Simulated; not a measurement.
# The cost of calculations on CH3KO

CH3KO has 6 atoms, and is taken here with a charge of −1 and with spin multiplicity 2. A run at the CCSD(T)/def2-SVPD level (94 basis functions) needed 77 s, on 1 thread of an Arm Neoverse V2. Every run below took under five minutes.

Neighbour distances: K–O 2.23 Å, C–O 1.36 Å, C–H 1.11 Å. Single points, run with an electronic-structure code. Settings: def2-SVPD (94 functions); unrestricted. Each one ran with 1 thread of an Arm Neoverse V2.

| Method | Energy (hartree) | Correlation energy (hartree) | Wall time | Notes |
| --- | --- | --- | --- | --- |
| PBE | −714.57125 | – | 19 s |  |
| revPBE | −714.78751 | – | 21 s |  |
| r²SCAN | −714.82169 | – | 41 s |  |
| HF | −713.47919 | – | 8.4 s |  |
| B3LYP | −714.94248 | – | 26 s |  |
| BHLYP | −714.86299 | – | 21 s |  |
| PBE0 | −714.62342 | – | 27 s |  |
| MP2 | −713.89994 | −0.42075 | 6.9 s | 7 frozen orbitals |
| CCSD(T) | −713.93496 | −0.45578 | 77 s | 7 frozen orbitals |

No ratio to PBE is drawn for the higher levels, because of different settings or searches for a lower state. The highest filled level lies above zero in at least one run, where the extra charge is then held only by the finite basis. MP2 gives 92 % of the correlation energy of CCSD(T).

The CCSD(T) run was launched with `dft run run.yaml --threads 1 --pin off --max-ram 2610MiB --events-out events.jsonl --progress --plain --runs-dir runs`.

Each time is the wall time of a single run on a host shared with other jobs, which makes it rough. The program was a development build of December 2026, and later builds may differ in speed. Unless noted, its times include a search for a lower state from other starts. The results hold for the settings shown, and need not be converged.
